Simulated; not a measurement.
# Timings for Sn3H8: PBE, CCSD(T) and more

Sn3H8 has 11 atoms, and is taken here with a charge of +1 and with spin multiplicity 2. A run at the CCSD(T)/def2-SVP level (118 basis functions) took 82 s, on 4 threads of an Arm Neoverse V2, building on an earlier run. Every run below took under five minutes.

Neighbour distances: Sn–Sn 2.78 Å, Sn–H 1.71 to 1.72 Å. Single points, computed with an electronic-structure code. Settings: unrestricted; no search from other starts; core potential; started from an earlier run. Each one ran with 4 threads of an Arm Neoverse V2.
- PBE-D4 (def2-TZVP, 198 functions): 4.4 s; energy −647.33585 hartree
- r²SCAN-D4 (def2-TZVP, 198 functions): 10 s; energy −647.59560 hartree
- PBE0-D4 (def2-TZVP, 198 functions): 8.5 s; energy −647.37138 hartree
- CCSD(T) (def2-SVP, 118 functions; 12 frozen orbitals): 82 s; energy −644.76301 hartree, correlation energy −0.41759 hartree

No ratio to PBE-D4/def2-TZVP is drawn for r²SCAN-D4/def2-TZVP, PBE0-D4/def2-TZVP or CCSD(T)/def2-SVP, because of different settings or a start from an earlier run.

The CCSD(T)/def2-SVP run was launched with `dft run in.yaml --threads 4 --pin off --events-out ev --progress --plain --max-ram 3916MiB`.

Times are wall-clock times, each measured once on a shared host, where other jobs can slow it. The program was a development build of December 2026, and later builds may differ in speed. Results belong to these settings; their convergence is not shown here.
